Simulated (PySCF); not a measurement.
# C6H8N2 at 2 levels of theory: results, times and hardware

C6H8N2 (SMILES C=Cc1ccn(C)n1) has 16 atoms, and is taken here as neutral and with spin multiplicity 1. An NMR calculation at the PBE0/pcSseg-1 level (176 basis functions) took 22 s in PySCF, on 1 thread of an Intel Xeon 6975P-C (Granite Rapids). Every run below took under a minute.

Neighbour distances: N–N 1.32 Å, C–N 1.33 to 1.43 Å, C–C 1.33 to 1.45 Å, C–H 1.07 to 1.09 Å. NMR calculations, run with PySCF 2.14.0 (with in-house routines). Settings: pcSseg-1 (176 functions); density fitting.
- KT2: 32 s on 1 thread of an Arm Neoverse V1; mean C shielding 78.2 ppm, mean H shielding 26.21 ppm, HOMO–LUMO gap 4.00 eV
- PBE0 (also field gradients and fields on a grid): 22 s on 1 thread of an Intel Xeon 6975P-C (Granite Rapids); mean C shielding 71.1 ppm, mean H shielding 26.15 ppm, HOMO–LUMO gap 5.91 eV

No cost ratio is given, since the runs differ in hardware and settings.

Times are wall-clock times, each measured once on a shared host, where other jobs can slow it. Results belong to these settings; their convergence is not shown here.
